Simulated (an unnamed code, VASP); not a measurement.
How long does HSE06 take for In10Ga2N12?

The system is an interface cell of composition In10Ga2N12. A run at the HSE06 level (24 atoms, 4×4×1 k mesh) finished in 1.9 min in the unnamed code, on one NVIDIA H100 GPU and 2 threads of an AMD EPYC 7R13 (Zen 3).

Cell: 24 atoms, edges of 3.183, 3.183 and 35.907 Å, angles of 90°, 90° and 120°. Single points with forces, populations and analysis of states, computed with the unnamed code. Settings: a 4×4×1 k mesh; no spin polarisation. Each one ran with one NVIDIA H100 GPU and 2 threads of an AMD EPYC 7R13 (Zen 3).

Method  Basis        Gap (eV)  Largest force (eV/Å)  Wall time
r²SCAN  PAW, 500 eV  none      0.140                 6.2 s
HSE06   PAW, 420 eV  0.03      0.175                 1.9 min

No cost ratio is given, since the runs differ in settings.

The cell is the same as above. Single points with forces and stress, run with VASP 6.6.1. Settings: no spin polarisation. Each run used 1 MPI rank on an Intel Xeon.

Method  Basis                        k mesh  Gap (eV)  Largest force (eV/Å)  Notes
PBEsol  PAW (Ga_d, In_d, N), 520 eV  6×6×1   none      0.044
r²SCAN  PAW (Ga_d, In_d, N), 580 eV  4×4×1   none      0.084                 also fields on a grid

The HSE06 run was launched with:
    dft run in.yaml --threads 2 --pin off --max-ram 20900MiB --runs-dir r --events-out ev --progress --plain --backend cuda --devices 0, --max-vram 18GiB

Each time is the wall time of a single run on a shared host, where other jobs can slow it. Other jobs may have used the GPU too. The unnamed code was a development build of December 2026, and later builds may differ in speed. Gaps lie between the cell's highest filled and lowest empty level on the k mesh. The 4×4×1 mesh is coarse, and a denser one would cost more. The results hold for the settings shown, and need not be converged.
